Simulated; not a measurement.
# What PBE and B2PLYP cost for CH2Os

CH2Os (SMILES [CH]#[OsH+]) has 4 atoms, and is taken here with a charge of +1 and with spin multiplicity 2. A geometry optimisation at the B2PLYP/def2-TZVPP level (115 basis functions) took 3.6 min, on 2 threads of an Intel Xeon at 2.5 GHz (Skylake/Cascade Lake). Every run below took under five minutes.

Neighbour distances at the start: Os–C 1.66 Å, Os–H 1.58 Å, C–H 1.09 Å. Geometry optimisations, run with an electronic-structure code. Settings: def2-TZVPP (115 functions); unrestricted; core potential. Hardware for each run: 2 threads of an Intel Xeon at 2.5 GHz (Skylake/Cascade Lake).

| Method | Energy (hartree) | Wall time | Notes |
| --- | --- | --- | --- |
| PBE-D4 | −129.62115 | 39 s |  |
| r²SCAN-D4 | −129.64044 | 78 s |  |
| B3LYP-D4 | −129.65272 | 90 s |  |
| B2PLYP | −129.45829 | 3.6 min | 1 frozen orbital |

No ratio to PBE-D4 is drawn for r²SCAN-D4, B3LYP-D4 or B2PLYP, because of possibly different numbers of steps.

The B2PLYP run was launched with `dft run input.yaml --threads 2 --pin off --max-ram 5120MiB --backend cpu --events-out ev --progress --plain --runs-dir out`.

Times are wall-clock times, each measured once on a host shared with other jobs, which makes it rough. The times of the program are those of a development build of December 2026. Unless noted, its times include a search for a lower state from other starts. Results belong to these settings; their convergence is not shown here.
